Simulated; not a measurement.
How long does HSE06 take for AlB3Bi4?

The system is a crystal of composition AlB3Bi4. A run at the HSE06 level (8 atoms, 4×2×2 k mesh) needed 1.8 min, on 4 threads of an Arm Neoverse V1.

Cell: 8 atoms, space group Amm2, edges of 4.027, 7.079 and 7.079 Å, angles of 70.4°, 90° and 90°, 23.76 Å³ per atom. Single points with forces, stress and bands on a path, computed with an electronic-structure code. Settings: no spin polarisation. Each one ran with 4 threads of an Arm Neoverse V1.

Method  Basis        k mesh  Gap (eV)  Pressure (GPa)  Largest force (eV/Å)  Wall time
PBE     PAW, 420 eV  6×4×4   none      1.3             0.200                 23 s
r²SCAN  PAW, 500 eV  6×4×4   none      0.0             0.002                 18 s
HSE06   PAW, 420 eV  4×2×2   none      −1.1            0.333                 1.8 min

No ratio to PBE is drawn for r²SCAN or HSE06, since the runs differ in settings.

Starting cell: 8 atoms, space group Amm2, edges of 4.047, 7.143 and 7.143 Å, angles of 70.1°, 90° and 90°, 24.28 Å³ per atom. Relaxation of cell and atoms, run with an electronic-structure code. Settings: plane waves to 500 eV with PAW; a 6×4×4 k mesh; no spin polarisation. r²SCAN took 78 s on 4 threads of an Arm Neoverse V1. Result: relaxed volume 23.76 Å³/atom, no gap.

The HSE06 run was launched with:
    dft run input.yaml --threads 4 --pin off --max-ram 5529MiB --backend cpu --events-out ev --progress --plain --runs-dir out

Times are wall-clock times, each measured once on a host shared with other jobs, which makes it rough. The program was a development build of December 2026, and later builds may differ in speed. The 4×2×2 mesh is coarse, and a denser one would cost more. Results belong to these settings; their convergence is not shown here.
